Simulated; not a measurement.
# MgSiP2: results and run times by method

The system is a crystal of composition MgSiP2. A run at the HSE06 level (8 atoms, 4×2×4 k mesh) needed 20 s, on one NVIDIA H100 GPU and 2 threads of an AMD EPYC 7R13 (Zen 3). Every run below took under a minute.

Cell: 8 atoms, space group Pmn2_1, edges of 3.828, 8.056 and 5.471 Å, angles of 90°, 21.09 Å³ per atom. Single points with forces, stress and bands on a path, run with an electronic-structure code. Settings: no spin polarisation.
- PBE (plane waves to 420 eV with PAW; 6×4×6 mesh): 20 s on 2 threads of an AMD EPYC 7R13 (Zen 3); no gap, pressure 1.3 GPa, largest force 0.166 eV/Å
- r²SCAN (plane waves to 500 eV with PAW; 6×4×6 mesh): 22 s on 2 threads of an AMD EPYC 7R13 (Zen 3); gap 0.15 eV, pressure 0.0 GPa, largest force 0.002 eV/Å
- HSE06 (plane waves to 420 eV with PAW; 4×2×4 mesh): 20 s on one NVIDIA H100 GPU and 2 threads of an AMD EPYC 7R13 (Zen 3); gap 0.57 eV, pressure −0.2 GPa, largest force 0.077 eV/Å

No ratio to PBE is drawn for r²SCAN or HSE06, since the runs differ in hardware or settings.

Starting cell: 8 atoms, space group Pmn2_1, edges of 3.854, 8.091 and 5.503 Å, angles of 90°, 21.45 Å³ per atom. Relaxation of cell and atoms, run with an electronic-structure code. Settings: plane waves to 500 eV with PAW; a 6×4×4 k mesh; no spin polarisation. r²SCAN took 47 s on 2 threads of an AMD EPYC 7R13 (Zen 3). Result: relaxed volume 21.09 Å³/atom, gap 0.15 eV.

The r²SCAN (relaxation) run was launched with `dft run input.yaml --threads 2 --pin off --max-ram 20275MiB --backend cpu --events-out ev --progress --plain --runs-dir out`.

Times are wall-clock times, each measured once on a shared host, where other jobs can slow it. Other jobs may have used the GPU too. The program was a development build of December 2026, and later builds may differ in speed. Gaps are read on the k mesh, which can miss the band edges. The results hold for the settings shown, and need not be converged.
